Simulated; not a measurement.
# What PBE and CCSD(T) cost for C2H2FInS

C2H2FInS has 7 atoms, and is taken here with a charge of +1 and with spin multiplicity 2. A run at the CCSD(T)/def2-TZVPP level (213 basis functions) took 20 s, on one NVIDIA H100 GPU and 2 threads of an AMD EPYC 7R13 (Zen 3). Every run below took under a minute.

Neighbour distances include: In–S 2.49 Å, In–C 2.09 to 2.57 Å, C–S 1.77 Å, C–F 1.33 Å. Single points, computed with an electronic-structure code. Settings: unrestricted; core potential.

| Method | Basis | Energy (hartree) | Correlation energy (hartree) | Wall time | Hardware | Notes |
| --- | --- | --- | --- | --- | --- | --- |
| PBE-D4 | def2-TZVPP (213 functions) | −764.99056 | – | 6.0 s | 2 threads, AMD EPYC 7R13 (Zen 3) |  |
| r²SCAN-D4 | def2-TZVPP (213 functions) | −765.30231 | – | 11 s | 2 threads, AMD EPYC 7R13 (Zen 3) |  |
| B3LYP-D4 | def2-TZVPP (213 functions) | −765.42864 | – | 9.5 s | 2 threads, AMD EPYC 7R13 (Zen 3) |  |
| PBE0-D4 | def2-TZVPP (213 functions) | −765.01820 | – | 8.5 s | 2 threads, AMD EPYC 7R13 (Zen 3) |  |
| ωB97M-V | def2-TZVPP (213 functions) | −765.21104 | – | 25 s | 2 threads, AMD EPYC 7R13 (Zen 3) |  |
| B2PLYP | def2-TZVPP (213 functions) | −764.87427 | – | 16 s | 2 threads, AMD EPYC 7R13 (Zen 3) | 12 frozen orbitals |
| MP2 | def2-QZVPP (383 functions) | −764.08766 | −1.20718 | 14 s | 1 × NVIDIA H100 + 2 threads, AMD EPYC 7R13 (Zen 3) | 12 frozen orbitals |
| CCSD(T) | def2-TZVPP (213 functions) | −763.89353 | −1.03315 | 20 s | 1 × NVIDIA H100 + 2 threads, AMD EPYC 7R13 (Zen 3) | 12 frozen orbitals |

No ratio to PBE-D4/def2-TZVPP is drawn for the higher levels, because of different hardware or settings or searches for a lower state.

The CCSD(T)/def2-TZVPP run was launched with `dft run in.yaml --threads 2 --pin off --events-out ev --progress --plain --max-ram 22528MiB --backend cuda --devices 0, --max-vram 18GiB`.

Each time is the wall time of a single run on a shared host, where other jobs can slow it. Other jobs may have used the GPU too. The program was a development build of December 2026, and later builds may differ in speed. Unless noted, its times include a search for a lower state from other starts. Results belong to these settings; their convergence is not shown here.
